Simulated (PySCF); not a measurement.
# C3H7O3: results and run times by method

C3H7O3 (SMILES COC(=O)[OH+]C) has 13 atoms, and is taken here with a charge of +1 and with spin multiplicity 1. A run at the B3LYP-D3(BJ)/def2-TZVP level (228 basis functions) took 17 s in PySCF, on 1 thread of an Arm Neoverse N1.

Neighbour distances: C–O 1.17 to 1.49 Å, O–H 0.98 Å, C–H 1.09 to 1.10 Å. Single points, run with PySCF 2.14.0 (with in-house routines). Settings: def2-TZVP (228 functions); density fitting. Each run used 1 thread of an Arm Neoverse N1.

| Method | Energy (hartree) | HOMO–LUMO gap (eV) | Wall time |
| --- | --- | --- | --- |
| BP86-D3(BJ) | −344.05647 | 7.04 | 36 s |
| TPSS-D3(BJ) | −344.10343 | 7.30 | 53 s |
| B3LYP-D3(BJ) | −344.06023 | 8.94 | 17 s |
| PBE0-D3(BJ) | −343.66622 | 9.54 | 17 s |

At the same numerical settings on the same kind of machine, PBE0-D3(BJ) took about 0.47 times as long as BP86-D3(BJ). A ratio under one can come from fewer iterations or a quieter host. No ratio to BP86-D3(BJ) is drawn for TPSS-D3(BJ), since the runs differ in settings.

Each time is the wall time of a single run on a shared host, where other jobs can slow it. The results hold for the settings shown, and need not be converged.
